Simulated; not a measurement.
# What PBE and CCSD(T) cost for AlHCl

AlHCl has 3 atoms, and is taken here with a charge of +1 and with spin multiplicity 5, which need not be its ground state. A run at the CCSD(T)/def2-QZVPP level (170 basis functions) needed 70 s, on 4 threads of an Arm Neoverse V1. Every run below took under five minutes.

Neighbour distances: Al–Cl 2.20 Å, Al–H 1.82 Å. Single points, run with an electronic-structure code.

| Method | Basis | Energy (hartree) | Correlation energy (hartree) | Wall time | Hardware | Notes |
| --- | --- | --- | --- | --- | --- | --- |
| PBE | cc-pVDZ (41 functions) | −702.31446 | – | 1.4 s | 1 thread, AMD EPYC 7R13 (Zen 3) | unrestricted |
| r²SCAN | cc-pVDZ (41 functions) | −702.59084 | – | 3.4 s | 1 thread, AMD EPYC 7R13 (Zen 3) | unrestricted |
| HF | cc-pVDZ (41 functions) | −701.49722 | – | 0.70 s | 1 thread, AMD EPYC 7R13 (Zen 3) | unrestricted |
| B3LYP | cc-pVDZ (41 functions) | −702.67121 | – | 1.5 s | 1 thread, AMD EPYC 7R13 (Zen 3) | unrestricted |
| PBE0 | cc-pVDZ (41 functions) | −702.37854 | – | 1.4 s | 1 thread, AMD EPYC 7R13 (Zen 3) | unrestricted |
| ωB97M-V | cc-pVDZ (41 functions) | −702.58352 | – | 5.5 s | 1 thread, AMD EPYC 7R13 (Zen 3) | unrestricted |
| PBE-QIDH | cc-pVDZ (41 functions) | −702.18449 | – | 1.6 s | 1 thread, AMD EPYC 7R13 (Zen 3) | 10 frozen orbitals; unrestricted |
| RPA@PBE | cc-pVDZ (41 functions) | −701.75199 | −0.27375 | 2.1 s | 1 thread, AMD EPYC 7R13 (Zen 3) | 10 frozen orbitals; unrestricted |
| CCSD(T) | cc-pVDZ (41 functions) | −701.65254 | −0.15532 | 2.8 s | 1 thread, AMD EPYC 7R13 (Zen 3) | 10 frozen orbitals; unrestricted |
| CCSD(T) | def2-QZVPP (170 functions) | −701.77631 | −0.23761 | 70 s | 4 threads, Arm Neoverse V1 | 10 frozen orbitals; unrestricted |
| CCSDT(Q) | cc-pVDZ (41 functions) | −701.65350 | −0.15627 | 12 s | 1 thread, AMD EPYC 7R13 (Zen 3) | 10 frozen orbitals; unrestricted |
| CCSDTQ | cc-pVDZ (41 functions) | −701.65352 | −0.15629 | 88 s | 1 × NVIDIA H100 + 2 threads, AMD EPYC 7R13 (Zen 3) | 10 frozen orbitals; unrestricted |
| full CI | 6-31G (28 functions) | −701.46115 | – | 23 s | 1 × NVIDIA H100 + 2 threads, AMD EPYC 7R13 (Zen 3) | 10 frozen orbitals; restricted open-shell |

No ratio to PBE/cc-pVDZ is drawn for the higher levels, because of different hardware or settings or searches for a lower state. CCSDTQ/cc-pVDZ lies 0.98 millihartree below CCSD(T)/cc-pVDZ.

The CCSD(T)/def2-QZVPP run was launched with `dft run in.yaml --threads 4 --pin off --events-out ev --progress --plain --max-ram 9574MiB`.

Each time is the wall time of a single run on a host shared with other jobs, which makes it rough. Other jobs may have used the GPU too. The times of the program are those of a development build of December 2026. Unless noted, its times include a search for a lower state from other starts. Results belong to these settings; their convergence is not shown here.
